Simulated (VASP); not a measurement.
What PBE and HSE06 cost for ZrAuBi

The system is a crystal of composition ZrAuBi. A run at the HSE06 level (6 atoms, 3×3×1 k mesh) took 13 min in VASP, with 1 MPI rank on an Intel Xeon Platinum 8488C (Sapphire Rapids).

Cell: 6 atoms, space group P6_3/mmc, edges of 4.543, 4.543 and 8.220 Å, angles of 90°, 90° and 60°, 24.48 Å³ per atom. Single points with forces and stress, computed with VASP 6.6.1. Settings: no spin polarisation.

Method  Basis                          k mesh  Gap (eV)  Pressure (GPa)  Wall time  Hardware                                                 Notes
PBE     PAW (Au, Bi_d, Zr_sv), 500 eV  9×9×4   none      11.6            6.9 min    1 MPI rank, Intel Xeon                                   also fields on a grid
HSE06   PAW (Au, Bi_d, Zr_sv), 400 eV  3×3×1   none      8.7             13 min     1 MPI rank, Intel Xeon Platinum 8488C (Sapphire Rapids)

No cost ratio is given, since the runs differ in hardware and settings. The time of HSE06 includes a first step with PBE, which took 16 s.

Each step of the HSE06 run was launched with:
    mpirun -np 1 vasp_std > vasp.out

Each time is the wall time of a single run on a shared host, where other jobs can slow it. The 3×3×1 mesh is coarse, and a denser one would cost more. The results hold for the settings shown, and need not be converged.
